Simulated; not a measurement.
# Timings for C3H12NPSi: r²SCAN, CCSD(T) and more

C3H12NPSi (SMILES CC[Si](C)(N)P) has 18 atoms, and is taken here as neutral and with spin multiplicity 1. A run at the CCSD(T)/def2-SVP level (152 basis functions) finished in 52 s, on 2 threads of an Intel Xeon at 2.7 GHz. Every run below took under a minute.

Neighbour distances include: Si–P 2.29 Å, Si–N 1.74 Å, Si–C 1.90 Å, C–C 1.53 Å. Single points, run with an electronic-structure code. Each run used 2 threads of an Intel Xeon at 2.7 GHz.
- PBE0 (def2-SVPD, 224 functions; also forces): 13 s; energy −806.42408 hartree, HOMO–LUMO gap 7.17 eV, dipole 1.84 D
- MP2 (def2-TZVPP, 376 functions; 14 frozen orbitals): 27 s; energy −805.89273 hartree, correlation energy −1.03315 hartree
- CCSD(T) (def2-SVP, 152 functions; 14 frozen orbitals): 52 s; energy −805.38028 hartree, correlation energy −0.94258 hartree

No ratio to PBE0/def2-SVPD is drawn for MP2/def2-TZVPP or CCSD(T)/def2-SVP, since the runs differ in settings.

Another geometry was used too. Neighbour distances include: Si–P 2.26 Å, Si–N 1.73 Å, Si–C 1.91 to 1.92 Å, C–C 1.52 Å. Single point, computed with an electronic-structure code. Settings: def2-SVP (152 functions); no search from other starts. r²SCAN-D4 took 3.9 s on 2 threads of an Intel Xeon at 2.7 GHz. Result: energy −806.70387 hartree, HOMO–LUMO gap 6.29 eV.

The CCSD(T)/def2-SVP run was launched with `dft run input.yaml --threads 2 --pin off --max-ram 5220MiB --events-out events.jsonl --progress --plain --runs-dir runs`.

Times are wall-clock times, each measured once on a shared host, where other jobs can slow it. The program was a development build of December 2026, and later builds may differ in speed. Unless noted, its times include a search for a lower state from other starts. The results hold for the settings shown, and need not be converged.
